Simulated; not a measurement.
# PbSe at 3 levels of theory: results, times and hardware

The system is a periodic cell of composition PbSe. A run at the r²SCAN level (2 atoms, 12×12×12 k mesh) took 47 s, on 1 thread of an Arm Neoverse V1, building on an earlier run.

Cell: 2 atoms, edges of 4.397 Å, angles of 120°, 120° and 90°, 30.05 Å³ per atom. Single points, run with an electronic-structure code. Settings: a 12×12×12 k mesh; no spin polarisation. Each run used 1 thread of an Arm Neoverse V1.
- LDA (plane waves to 420 eV with PAW; also forces, stress, bands on a path, DOS, Bader charges, populations and fields on a grid): 84 s; gap 0.32 eV, pressure −4.2 GPa
- PBE (plane waves to 420 eV with PAW; started from an earlier run; also analysis of states): 18 s; gap 0.43 eV
- r²SCAN (plane waves to 500 eV with PAW; started from an earlier run; also analysis of states): 47 s; gap 0.73 eV

No ratio to PBE is drawn for r²SCAN, since the runs differ in settings.

The r²SCAN run was launched with `dft run input.yaml --threads 1 --pin off --max-ram 2560MiB --backend cpu --events-out ev --progress --plain --runs-dir out`.

Each time is the wall time of a single run on a host shared with other jobs, which makes it rough. The program was a development build of December 2026, and later builds may differ in speed. Gaps are read on the k mesh, which can miss the band edges. The results hold for the settings shown, and need not be converged.
